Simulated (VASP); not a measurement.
# Timings for YbB4: PBE and r²SCAN

The system is a crystal of composition YbB4. A run at the r²SCAN+U level (5 atoms, 6×6×4 k mesh) took 2.9 min in VASP, with 1 MPI rank on an Intel Xeon 6975P-C (Granite Rapids).

Starting cell: 5 atoms, space group I4/mmm, edges of 4.145 Å, angles of 117.6°, 117.6° and 94.2°, 10.41 Å³ per atom. Relaxation of cell and atoms, run with VASP 6.6.1. Settings: plane waves to 600 eV with PAW (B, Yb); a 6×6×6 k mesh; no spin polarisation. PBE took 26 min with 1 MPI rank on an AMD EPYC (Zen 5). Result: relaxed volume 10.41 Å³/atom, no gap.

Another cell: 5 atoms, space group I4/mmm, edges of 3.469, 3.469 and 4.865 Å, angles of 69.1°, 69.1° and 90°, 10.11 Å³ per atom. Single point with forces and stress, run with VASP 6.6.1. Settings: plane waves to 520 eV with PAW (B, Yb); a 6×6×4 k mesh; no spin polarisation. r²SCAN+U (U = 3.92 eV on Yb) took 2.9 min with 1 MPI rank on an Intel Xeon 6975P-C (Granite Rapids). Result: no gap, pressure −24.2 GPa, largest force 0.897 eV/Å.

The forces show that the atoms are well away from equilibrium. The time of r²SCAN+U includes a first step with PBE, which took 58 s. A busy host probably lengthened the run of r²SCAN+U.

Each step of the r²SCAN+U run was launched with `mpirun -np 1 vasp_std > vasp.out`.

Each time is the wall time of a single run on a host shared with other jobs, which makes it rough. Results belong to these settings; their convergence is not shown here.
